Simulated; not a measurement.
# How long does r²SCAN take for GaAlH3OCl?

GaAlH3OCl has 7 atoms, and is taken here with a charge of +1 and with spin multiplicity 2. A run at the r²SCAN-D4/def2-SVP level (97 basis functions) took 3.0 s, on 2 threads of an Arm Neoverse V2. Every run below took under ten seconds.

Neighbour distances: Ga–O 2.25 Å, Al–Cl 2.02 Å, Al–O 1.78 Å, O–H 0.97 Å. No bond of normal length joins GaAlHOCl, H and H, which come within 0.82 Å. Single points, run with an electronic-structure code. Settings: unrestricted. Each run used 2 threads of an Arm Neoverse V2.

| Method | Basis | Energy (hartree) | Wall time | Notes |
| --- | --- | --- | --- | --- |
| r²SCAN-D4 | def2-SVP (97 functions) | −2703.70162 | 3.0 s | no search from other starts |
| HF | STO-3G (44 functions) | −2670.02942 | 5.4 s |  |

No cost ratio is given, since the runs differ in settings. ⟨S²⟩ of the unrestricted determinant reaches 1.76, against 0.75 for a pure spin state.

The r²SCAN-D4/def2-SVP run was launched with `dft run input.yaml --threads 2 --pin off --max-ram 4350MiB --events-out events.jsonl --progress --plain --runs-dir runs`.

Times are wall-clock times, each measured once on a shared host, where other jobs can slow it. The program was a development build of December 2026, and later builds may differ in speed. Unless noted, its times include a search for a lower state from other starts. Results belong to these settings; their convergence is not shown here.
